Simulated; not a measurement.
# The cost of calculations on SnH3Se

SnH3Se (SMILES [Se-][SnH3]) has 5 atoms, and is taken here with a charge of −1 and with spin multiplicity 1. A run at the CCSD(T)/def2-TZVPPD level (164 basis functions) took 60 s, on 2 threads of an Arm Neoverse V2. Every run below took under five minutes.

Neighbour distances: Sn–Se 2.44 Å, Sn–H 1.75 Å. Single points, computed with an electronic-structure code. Settings: def2-TZVPPD (164 functions); core potential. Each run used 2 threads of an Arm Neoverse V2.
- PBE-D4: 1.8 s; energy −2617.36224 hartree
- r²SCAN-D4: 4.1 s; energy −2617.79953 hartree
- B3LYP-D4: 2.9 s; energy −2617.85326 hartree
- PBE0-D4: 2.7 s; energy −2617.45261 hartree, HOMO–LUMO gap 4.47 eV
- ωB97M-V: 10 s; energy −2617.53562 hartree
- CCSD(T) (13 frozen orbitals): 60 s; energy −2615.65260 hartree, correlation energy −0.65187 hartree

At the same numerical settings on the same kind of machine, r²SCAN-D4 took about 2.3 times as long as PBE-D4, ωB97M-V about 5.6 times and CCSD(T) about 33 times.

The CCSD(T) run was launched with `dft run in.yaml --threads 2 --pin off --events-out ev --progress --plain --max-ram 4352MiB`.

Times are wall-clock times, each measured once on a shared host, where other jobs can slow it. The times of the program are those of a development build of December 2026. Unless noted, its times include a search for a lower state from other starts. Results belong to these settings; their convergence is not shown here.
